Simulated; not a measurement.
CHO3S at 5 levels of theory: results, times and hardware

CHO3S has 6 atoms, and is taken here as neutral and with spin multiplicity 2. A geometry optimisation at the B3LYP-D4/def2-TZVPP level (180 basis functions) took 46 s, on 4 threads of an Intel Xeon Platinum 8488C (Sapphire Rapids).

Neighbour distances at the start: S–O 1.50 to 1.51 Å, C–S 2.04 Å, C–O 1.18 Å, C–H 1.13 Å. Geometry optimisations, run with an electronic-structure code. Settings: unrestricted.

Method     Basis                       Energy (hartree)  Dipole (D)  Wall time  Hardware
PBE-D4     def2-SVP (79 functions)     −661.70701        2.03        17 s       2 threads, Intel Xeon 6975P-C (Granite Rapids)
r²SCAN-D4  def2-TZVPP (180 functions)  −662.47825        1.98        43 s       4 threads, Intel Xeon Platinum 8488C (Sapphire Rapids)
HF         6-31G* (81 functions)       −660.41192        3.19        22 s       2 threads, Intel Xeon 6975P-C (Granite Rapids)
B3LYP-D4   def2-TZVPP (180 functions)  −662.64407        2.17        46 s       4 threads, Intel Xeon Platinum 8488C (Sapphire Rapids)
PBE0-D4    def2-TZVPP (180 functions)  −662.20573        3.04        93 s       4 threads, Intel Xeon Platinum 8488C (Sapphire Rapids)

No ratio to PBE-D4/def2-SVP is drawn for r²SCAN-D4/def2-TZVPP, B3LYP-D4/def2-TZVPP or PBE0-D4/def2-TZVPP, since the runs differ in hardware and settings.

The B3LYP-D4/def2-TZVPP run was launched with:
    dft run input.yaml --threads 4 --pin off --max-ram 10240MiB --backend cpu --events-out ev --progress --plain --runs-dir out

Each time is the wall time of a single run on a host shared with other jobs, which makes it rough. The times of the program are those of a development build of December 2026. Unless noted, its times include a search for a lower state from other starts. Results belong to these settings; their convergence is not shown here.
